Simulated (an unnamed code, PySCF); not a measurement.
The cost of calculations on CH2

CH2 has 3 atoms, and is taken here with a charge of −1 and with spin multiplicity 4, which need not be its ground state. A run at the full CI/aug-cc-pVDZ level (41 basis functions) finished in 62 s in the unnamed code, on one NVIDIA H100 GPU and 5 threads of an AMD EPYC 7R13 (Zen 3).

Neighbour distances: C–H 1.13 Å. Single points, run with the unnamed code.

Method    Basis                       Energy (hartree)  Correlation energy (hartree)  Wall time  Hardware                                            Notes
PBE       aug-cc-pVDZ (41 functions)  −39.05278         –                             1.1 s      1 thread, AMD EPYC 7R13 (Zen 3)                     unrestricted
r²SCAN    aug-cc-pVDZ (41 functions)  −39.08893         –                             1.9 s      1 thread, AMD EPYC 7R13 (Zen 3)                     unrestricted
HF        aug-cc-pVDZ (41 functions)  −38.87171         –                             0.21 s     1 thread, AMD EPYC 7R13 (Zen 3)                     unrestricted
B3LYP     aug-cc-pVDZ (41 functions)  −39.11289         –                             1.2 s      1 thread, AMD EPYC 7R13 (Zen 3)                     unrestricted
PBE0      aug-cc-pVDZ (41 functions)  −39.06151         –                             1.3 s      1 thread, AMD EPYC 7R13 (Zen 3)                     unrestricted
ωB97M-V   aug-cc-pVDZ (41 functions)  −39.07098         –                             1.5 s      1 thread, AMD EPYC 7R13 (Zen 3)                     unrestricted
B2PLYP    aug-cc-pVDZ (41 functions)  −39.05969         –                             1.1 s      1 thread, AMD EPYC 7R13 (Zen 3)                     1 frozen orbital; unrestricted
RPA@PBE   aug-cc-pVDZ (41 functions)  −39.08139         −0.21676                      1.7 s      1 thread, AMD EPYC 7R13 (Zen 3)                     1 frozen orbital; unrestricted
CCSD(T)   aug-cc-pVDZ (41 functions)  −38.99970         −0.12799                      2.3 s      1 thread, AMD EPYC 7R13 (Zen 3)                     1 frozen orbital; unrestricted
CCSD(T)   aug-cc-pVTZ (92 functions)  −39.03614         −0.14866                      15 s       1 × NVIDIA H100 + 2 threads, AMD EPYC 7R13 (Zen 3)  1 frozen orbital; unrestricted; also forces
CCSDT(Q)  aug-cc-pVDZ (41 functions)  −39.00045         −0.12874                      17 s       1 thread, AMD EPYC 7R13 (Zen 3)                     1 frozen orbital; unrestricted
CCSDTQ    aug-cc-pVDZ (41 functions)  −39.00047         −0.12876                      11 s       1 × NVIDIA H100 + 5 threads, AMD EPYC 7R13 (Zen 3)  1 frozen orbital; unrestricted
full CI   aug-cc-pVDZ (41 functions)  −39.00044         –                             62 s       1 × NVIDIA H100 + 5 threads, AMD EPYC 7R13 (Zen 3)  1 frozen orbital; restricted open-shell

No ratio to PBE/aug-cc-pVDZ is drawn for the higher levels, because of different hardware or settings or searches for a lower state. The highest filled level lies above zero in at least one run, where the extra charge is then held only by the finite basis. CCSDTQ/aug-cc-pVDZ lies 0.77 millihartree below CCSD(T)/aug-cc-pVDZ.

Another geometry was used too. Neighbour distances: C–H 1.09 Å. Single points, run with PySCF 2.14.0 (with in-house routines). Settings: unrestricted. Hardware for each run: 1 thread of an Arm Neoverse V2.

Method       Basis                        Energy (hartree)  Correlation energy (hartree)  Notes
HF           aug-cc-pVTZ (92 functions)   −38.90726         –                             density fitting
PBE0-D3(BJ)  ma-def2-TZVP (47 functions)  −39.07406         –                             density fitting
MP2          aug-cc-pVTZ (92 functions)   −39.03064         −0.12338                      1 frozen orbital
CCSD(T)      aug-cc-pVTZ (92 functions)   −39.05465         −0.14739                      1 frozen orbital

No ratio to HF/aug-cc-pVTZ is drawn for PBE0-D3(BJ)/ma-def2-TZVP, MP2/aug-cc-pVTZ or CCSD(T)/aug-cc-pVTZ, since the runs differ in settings. The highest filled level lies above zero in at least one run, where the extra charge is then held only by the finite basis. MP2/aug-cc-pVTZ gives 84 % of the correlation energy of CCSD(T)/aug-cc-pVTZ.

The full CI/aug-cc-pVDZ run was launched with:
    dft run in.yaml --threads 5 --pin off --events-out ev --progress --plain --max-ram 130560MiB --backend cuda --devices 0, --max-vram 75GiB

Each time is the wall time of a single run on a host shared with other jobs, which makes it rough. Other jobs may have used the GPU too. The unnamed code was a development build of December 2026, and later builds may differ in speed. Unless noted, its times include a search for a lower state from other starts. The results hold for the settings shown, and need not be converged.
